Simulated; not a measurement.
# Timings for CHF3S: r²SCAN, MP2 and more

CHF3S (SMILES FSC(F)F) has 6 atoms, and is taken here as neutral and with spin multiplicity 1. A run at the MP2/def2-TZVPP level (180 basis functions) needed 11 s, on 1 thread of an AMD EPYC (Zen 3). Every run below took under a minute.

Neighbour distances: S–F 1.65 Å, C–S 1.83 Å, C–F 1.34 to 1.35 Å, C–H 1.10 Å. Single points, computed with an electronic-structure code. Each one ran with 1 thread of an AMD EPYC (Zen 3).

| Method | Basis | Energy (hartree) | Correlation energy (hartree) | HOMO–LUMO gap (eV) | Dipole (D) | Wall time | Notes |
| --- | --- | --- | --- | --- | --- | --- | --- |
| PBE0 | def2-TZVPD (212 functions) | −736.08598 | – | 5.54 | 0.98 | 24 s | also forces |
| MP2 | def2-TZVPP (180 functions) | −735.48701 | −1.07806 | – | – | 11 s | 9 frozen orbitals |
| CCSD(T) | def2-SVP (79 functions) | −734.69324 | −0.85790 | – | – | 13 s | 9 frozen orbitals |

No ratio to PBE0/def2-TZVPD is drawn for MP2/def2-TZVPP or CCSD(T)/def2-SVP, since the runs differ in settings.

Another geometry was used too. Neighbour distances: S–F 1.64 Å, C–S 1.83 Å, C–F 1.34 Å, C–H 1.10 Å. Single point, run with an electronic-structure code. Settings: def2-SVP (79 functions); no search from other starts. r²SCAN-D4 took 3.9 s on 1 thread of an AMD EPYC (Zen 3). Result: energy −735.81040 hartree, HOMO–LUMO gap 3.93 eV.

The MP2/def2-TZVPP run was launched with `dft run input.yaml --threads 1 --pin off --max-ram 2610MiB --events-out events.jsonl --progress --plain --runs-dir runs`.

Times are wall-clock times, each measured once on a host shared with other jobs, which makes it rough. The program was a development build of December 2026, and later builds may differ in speed. Unless noted, its times include a search for a lower state from other starts. The results hold for the settings shown, and need not be converged.
